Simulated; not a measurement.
# Li63VO32 at 2 levels of theory: results, times and hardware

The system is a supercell of composition Li63VO32. A run at the HSE06 level (96 atoms, 1×1×1 shifted k mesh) took 4.8 min, on 7 threads of an Arm Neoverse V2. Every run below took under five minutes.

Starting cell: 96 atoms, edges of 9.160 Å, angles of 90°, 8.01 Å³ per atom. Relaxation of the atoms, run with an electronic-structure code. Further output: populations. Settings: plane waves to 420 eV with PAW; a 1×1×1 shifted k mesh; spin-polarised; symmetry off. PBEsol took 11 s on one NVIDIA GB200 GPU and 8 threads of an Arm Neoverse V2. Result: gap 0.55 eV, net moment 4.00 μB.

Cell: 96 atoms, edges of 9.160 Å, angles of 90°, 8.01 Å³ per atom. Its atoms' positions may differ from those above. Single point with forces, populations and analysis of states, computed with an electronic-structure code. Settings: plane waves to 420 eV with PAW; a 1×1×1 shifted k mesh; no spin polarisation; symmetry off. HSE06 took 4.8 min on 7 threads of an Arm Neoverse V2. Result: gap 2.49 eV, largest force 0.581 eV/Å.

The forces show that the atoms are well away from equilibrium.

The HSE06 run was launched with `dft run in.yaml --threads 7 --pin off --max-ram 13300MiB --runs-dir r --events-out ev --progress --plain`.

Times are wall-clock times, each measured once on a shared host, where other jobs can slow it. Other jobs may have used the GPU too. The times of the program are those of a development build of December 2026. With spin, its times can include a search for a lower state. Gaps lie between the cell's highest filled and lowest empty level on the k mesh. The results hold for the settings shown, and need not be converged.
